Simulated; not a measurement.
Cd3Pb2: results and run times by method

The system is a crystal of composition Cd3Pb2. A run at the r²SCAN level (5 atoms, 8×8×4 k mesh) needed 19 s, on 1 thread of an AMD EPYC 9R45 (Zen 5). Every run below took under a minute.

Starting cell: 5 atoms, space group P4mm, edges of 4.358, 4.358 and 6.418 Å, angles of 90°, 24.37 Å³ per atom. Relaxation of cell and atoms, computed with an electronic-structure code. Settings: plane waves to 420 eV with PAW; a 4×4×3 k mesh; no spin polarisation. PBE took 35 s on 1 thread of an AMD EPYC 9R45 (Zen 5). Result: relaxed volume 28.51 Å³/atom, no gap.

Another cell: 5 atoms, space group P4mm, edges of 4.419, 4.419 and 7.385 Å, angles of 90°, 28.85 Å³ per atom. Single point with forces and stress, run with an electronic-structure code. Settings: plane waves to 500 eV with PAW; an 8×8×4 k mesh; no spin polarisation. r²SCAN took 19 s on 1 thread of an AMD EPYC 9R45 (Zen 5). Result: no gap, pressure −1.7 GPa, largest force 0.174 eV/Å.

The r²SCAN run was launched with:
    dft run input.yaml --threads 1 --pin off --max-ram 2560MiB --backend cpu --events-out ev --progress --plain --runs-dir out

Each time is the wall time of a single run on a host shared with other jobs, which makes it rough. The times of the program are those of a development build of December 2026. The results hold for the settings shown, and need not be converged.
